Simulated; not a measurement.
# CH2FNSi: results and run times by method

CH2FNSi (SMILES F[SiH]1C=N1) has 6 atoms, and is taken here as neutral and with spin multiplicity 1. A run at the CCSD(T)/def2-TZVPP level (163 basis functions) took 30 s, on 2 threads of an Arm Neoverse V1. Every run below took under a minute.

Neighbour distances include: Si–F 1.59 Å, Si–N 1.76 Å, Si–C 1.75 Å, C–N 1.29 Å. Single points, run with an electronic-structure code. Hardware for each run: 2 threads of an Arm Neoverse V1.

| Method | Basis | Energy (hartree) | Correlation energy (hartree) | HOMO–LUMO gap (eV) | Dipole (D) | Wall time | Notes |
| --- | --- | --- | --- | --- | --- | --- | --- |
| LDA | def2-TZVPP (163 functions) | −480.89737 | – | 3.24 | – | 0.85 s |  |
| BLYP-D4 | def2-TZVPP (163 functions) | −483.46618 | – | 3.40 | – | 1.6 s |  |
| B97M-V | def2-TZVPP (163 functions) | −483.37429 | – | 4.02 | – | 7.0 s |  |
| r²SCAN-D4 | def2-TZVPP (163 functions) | −483.37199 | – | 3.81 | 1.86 | 3.9 s | also forces |
| HSE06-D4 | def2-TZVPP (163 functions) | −483.14916 | – | 5.03 | – | 2.2 s |  |
| LC-ωPBE | def2-TZVPP (163 functions) | −483.27443 | – | 11.03 | – | 2.1 s |  |
| PBE0-D4 | def2-TZVPP (163 functions) | −483.16458 | – | 5.83 | – | 1.9 s |  |
| B2PLYP | def2-TZVPP (163 functions) | −483.24629 | – | – | – | 3.8 s | 8 frozen orbitals |
| MP2 | def2-QZVPP (301 functions) | −482.73567 | −0.76540 | – | – | 11 s | 8 frozen orbitals |
| RPA@PBE | def2-TZVPP (163 functions) | −483.01700 | −1.11495 | – | – | 3.2 s | 8 frozen orbitals |
| CCSD(T) | def2-TZVPP (163 functions) | −482.70633 | −0.75456 | – | – | 30 s | 8 frozen orbitals |

With matching settings and hardware, B2PLYP/def2-TZVPP took about 2.4 times as long as BLYP-D4/def2-TZVPP, RPA@PBE/def2-TZVPP about 2.0 times and CCSD(T)/def2-TZVPP about 18 times. No ratio to BLYP-D4/def2-TZVPP is drawn for r²SCAN-D4/def2-TZVPP or MP2/def2-QZVPP, since the runs differ in settings.

The CCSD(T)/def2-TZVPP run was launched with `dft run in.yaml --threads 2 --pin off --events-out ev --progress --plain --max-ram 4352MiB`.

Each time is the wall time of a single run on a shared host, where other jobs can slow it. The times of the program are those of a development build of December 2026. Unless noted, its times include a search for a lower state from other starts. The results hold for the settings shown, and need not be converged.
